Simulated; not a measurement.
# Cu6: results and run times by method

Cu6 has 6 atoms, and is taken here with a charge of −1 and with spin multiplicity 2. A run at the PBE0-D4/def2-SVP level (186 basis functions) needed 23 s, on 4 threads of an Arm Neoverse V1. Every run below took under a minute.

Neighbour distances: Cu–Cu 2.31 to 2.37 Å. Single points, computed with an electronic-structure code. Settings: def2-SVP (186 functions); unrestricted; no search from other starts. Each one ran with 4 threads of an Arm Neoverse V1.

| Method | Energy (hartree) | Wall time | Notes |
| --- | --- | --- | --- |
| PBE-D4 | −9840.40662 | 9.5 s | started from an earlier run |
| r²SCAN-D4 | −9841.79752 | 27 s | started from an earlier run |
| PBE0-D4 | −9840.38450 | 23 s |  |

No ratio to PBE-D4 is drawn for r²SCAN-D4 or PBE0-D4, because of different settings or a start from an earlier run. The highest filled level lies above zero in at least one run, where the extra charge is then held only by the finite basis.

The PBE0-D4 run was launched with `dft run in.yaml --threads 4 --pin off --events-out ev --progress --plain --max-ram 4787MiB`.

Times are wall-clock times, each measured once on a host shared with other jobs, which makes it rough. The times of the program are those of a development build of December 2026. Results belong to these settings; their convergence is not shown here.
